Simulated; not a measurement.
# Timings for Be2Te3: PBE, MP2 and more

Be2Te3 has 5 atoms, and is taken here as neutral and with spin multiplicity 5, which need not be its ground state. A run at the MP2/def2-TZVP level (188 basis functions) needed 6.5 s, on 4 threads of an Arm Neoverse V2, building on an earlier run. Every run below took under a minute.

Neighbour distances: Be–Te 2.29 to 2.35 Å, Be–Be 2.09 Å. Single points, run with an electronic-structure code. Settings: unrestricted; no search from other starts. Each run used 4 threads of an Arm Neoverse V2.

| Method | Basis | Energy (hartree) | Correlation energy (hartree) | Wall time | Notes |
| --- | --- | --- | --- | --- | --- |
| PBE-D4 | def2-TZVP (188 functions) | −833.54073 | – | 3.2 s | core potential; started from an earlier run |
| r²SCAN-D4 | def2-TZVP (188 functions) | −833.91097 | – | 8.0 s | core potential; started from an earlier run |
| HF | STO-3G (91 functions) | −19670.38290 | – | 2.1 s |  |
| BHLYP-D4 | def2-TZVP (188 functions) | −833.43160 | – | 8.0 s | core potential; started from an earlier run |
| PBE0-D4 | def2-TZVP (188 functions) | −833.59828 | – | 6.5 s | core potential; started from an earlier run |
| PBE-QIDH | def2-TZVP (188 functions) | −833.09413 | – | 11 s | 12 frozen orbitals; core potential; started from an earlier run |
| MP2 | def2-TZVP (188 functions) | −831.80113 | −1.46625 | 6.5 s | 12 frozen orbitals; core potential; started from an earlier run |

No ratio to PBE-D4/def2-TZVP is drawn for the higher levels, because of a start from an earlier run.

The MP2/def2-TZVP run was launched with `dft run in.yaml --threads 4 --pin off --events-out ev --progress --plain --max-ram 4787MiB`.

Times are wall-clock times, each measured once on a host shared with other jobs, which makes it rough. The program was a development build of December 2026, and later builds may differ in speed. The results hold for the settings shown, and need not be converged.
